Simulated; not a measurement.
# How long does CCSD(T) take for CFMgSi?

CFMgSi (SMILES F[Si]1=[C+][Mg]1) has 4 atoms, and is taken here with a charge of +1 and with spin multiplicity 1. A run at the CCSD(T)/def2-TZVPP level (136 basis functions) finished in 12 s, on 2 threads of an Arm Neoverse V1. Every run below took under a minute.

Neighbour distances: Mg–Si 2.81 Å, Si–F 1.56 Å, Si–C 1.68 Å, Mg–C 1.99 Å. Single points, computed with an electronic-structure code. Each run used 2 threads of an Arm Neoverse V1.

| Method | Basis | Energy (hartree) | Correlation energy (hartree) | HOMO–LUMO gap (eV) | Wall time | Notes |
| --- | --- | --- | --- | --- | --- | --- |
| PBE0 | def2-TZVPD (155 functions) | −626.85779 | – | 3.40 | 2.8 s | also forces |
| CCSD(T) | def2-TZVPP (136 functions) | −626.30096 | −0.73387 | – | 12 s | 8 frozen orbitals |

No cost ratio is given, since the runs differ in settings.

Another geometry was used too. Neighbour distances: Mg–Si 3.14 Å, Si–F 1.57 Å, Si–C 1.74 Å, Mg–C 2.05 Å. Single point, computed with an electronic-structure code. Settings: def2-SVP (64 functions); no search from other starts. r²SCAN-D4 took 1.1 s on 2 threads of an Arm Neoverse V1. Result: energy −626.75718 hartree.

The CCSD(T)/def2-TZVPP run was launched with `dft run input.yaml --threads 2 --pin off --max-ram 4350MiB --events-out events.jsonl --progress --plain --runs-dir runs`.

Times are wall-clock times, each measured once on a shared host, where other jobs can slow it. The program was a development build of December 2026, and later builds may differ in speed. Unless noted, its times include a search for a lower state from other starts. Results belong to these settings; their convergence is not shown here.
